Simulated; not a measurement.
# The cost of calculations on CH6GeN

CH6GeN has 9 atoms, and is taken here with a charge of −1 and with spin multiplicity 1. A run at the B2PLYP/x2c-TZVPPall level (194 basis functions) took 31 s, on 4 threads of an Arm Neoverse V1. Every run below took under a minute.

Neighbour distances include: Ge–N 1.86 Å, Ge–C 1.99 Å, Ge–H 1.57 Å, N–H 1.02 Å. Single point, run with an electronic-structure code. Settings: def2-TZVPD (182 functions); no search from other starts. PBE0 took 4.2 s on 2 threads of an Arm Neoverse N1. Result: energy −2173.12574 hartree.

Another geometry was used too. Neighbour distances include: Ge–N 1.85 Å, Ge–C 1.96 Å, Ge–H 1.56 Å, N–H 1.01 Å. Single point with forces, computed with an electronic-structure code. Settings: x2c-TZVPPall (194 functions). B2PLYP (11 frozen orbitals) took 31 s on 4 threads of an Arm Neoverse V1. Result: energy −2194.86973 hartree.

The B2PLYP/x2c-TZVPPall run was launched with `dft run in.yaml --threads 4 --pin off --events-out ev --progress --plain --max-ram 10444MiB`.

Times are wall-clock times, each measured once on a shared host, where other jobs can slow it. The times of the program are those of a development build of December 2026. Unless noted, its times include a search for a lower state from other starts. Results belong to these settings; their convergence is not shown here.
